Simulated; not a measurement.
# What PBE and CCSD(T) cost for GeH4O

GeH4O has 6 atoms, and is taken here as neutral and with spin multiplicity 1. A run at the CCSD(T)/def2-TZVPP level (135 basis functions) needed 12 s, on 2 threads of an Intel Xeon Platinum 8175M (Skylake). Every run below took under a minute.

Neighbour distances: Ge–O 1.79 Å, Ge–H 1.60 Å, O–H 0.96 Å, H–H 0.75 Å. No bond of normal length joins GeH2O and H2, which come within 2.48 Å. Single points, run with an electronic-structure code. Each one ran with 2 threads of an Intel Xeon Platinum 8175M (Skylake).

| Method | Basis | Energy (hartree) | Correlation energy (hartree) | HOMO–LUMO gap (eV) | Wall time | Notes |
| --- | --- | --- | --- | --- | --- | --- |
| LDA | def2-TZVPP (135 functions) | −2150.89141 | – | – | 0.75 s |  |
| PBE-D4 | def2-TZVPP (135 functions) | −2154.23563 | – | – | 1.2 s |  |
| B97M-V | def2-TZVPP (135 functions) | −2154.21829 | – | – | 4.9 s |  |
| r²SCAN-D4 | def2-TZVPP (135 functions) | −2154.58224 | – | – | 2.2 s |  |
| HF | STO-3G (27 functions) | −2127.81829 | – | – | 0.20 s |  |
| B3LYP-D4 | def2-TZVPP (135 functions) | −2154.69497 | – | – | 1.6 s |  |
| PBE0-D4 | def2-TZVPP (135 functions) | −2154.28508 | – | 4.83 | 1.6 s |  |
| ωB97M-V | def2-TZVPP (135 functions) | −2154.48226 | – | – | 4.4 s |  |
| B2PLYP | def2-TZVPP (135 functions) | −2154.21341 | – | – | 2.8 s | 10 frozen orbitals |
| MP2 | def2-QZVPP (266 functions) | −2153.40206 | −0.80073 | – | 14 s | 10 frozen orbitals |
| RPA@PBE | def2-TZVPP (135 functions) | −2153.33820 | −0.82696 | – | 2.8 s | 10 frozen orbitals |
| CCSD(T) | def2-TZVPP (135 functions) | −2153.10337 | −0.54893 | – | 12 s | 10 frozen orbitals |

On like hardware and at like settings, B2PLYP/def2-TZVPP took about 2.3 times as long as PBE-D4/def2-TZVPP, RPA@PBE/def2-TZVPP about 2.3 times and CCSD(T)/def2-TZVPP about 10 times. No ratio to PBE-D4/def2-TZVPP is drawn for MP2/def2-QZVPP, since the runs differ in settings.

The CCSD(T)/def2-TZVPP run was launched with `dft run in.yaml --threads 2 --pin off --events-out ev --progress --plain --max-ram 4352MiB`.

Each time is the wall time of a single run on a shared host, where other jobs can slow it. The times of the program are those of a development build of December 2026. Unless noted, its times include a search for a lower state from other starts. Results belong to these settings; their convergence is not shown here.
